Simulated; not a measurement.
# InHBr2 at 3 levels of theory: results, times and hardware

InHBr2 (SMILES [Br][InH][Br]) has 4 atoms, and is taken here as neutral and with spin multiplicity 3, which need not be its ground state. A run at the CCSD(T)/def2-SVP level (95 basis functions) finished in 29 s, on 2 threads of an Arm Neoverse V2. Every run below took under five minutes.

Neighbour distances: In–Br 2.53 to 2.62 Å, In–H 2.07 Å. Single points, computed with an electronic-structure code. Settings: unrestricted; core potential. Each one ran with 2 threads of an Arm Neoverse V2.

| Method | Basis | Energy (hartree) | Correlation energy (hartree) | Wall time | Notes |
| --- | --- | --- | --- | --- | --- |
| MP2 | def2-TZVPP (160 functions) | −5335.45564 | −0.80685 | 6.3 s | 22 frozen orbitals |
| CCSD(T) | def2-SVP (95 functions) | −5334.56080 | −0.55233 | 29 s | 22 frozen orbitals |

No ratio is drawn from the two times, since the runs differ in settings.

Another geometry was used too. Neighbour distances: In–Br 2.47 Å, In–H 1.71 Å. Single point, computed with an electronic-structure code. Settings: def2-TZVPD (179 functions); unrestricted; core potential. PBE0 took 88 s on 2 threads of an Arm Neoverse V2. Result: energy −5338.38614 hartree.

The CCSD(T)/def2-SVP run was launched with `dft run input.yaml --threads 2 --pin off --max-ram 5220MiB --events-out events.jsonl --progress --plain --runs-dir runs`.

Times are wall-clock times, each measured once on a shared host, where other jobs can slow it. The times of the program are those of a development build of December 2026. Unless noted, its times include a search for a lower state from other starts. Results belong to these settings; their convergence is not shown here.
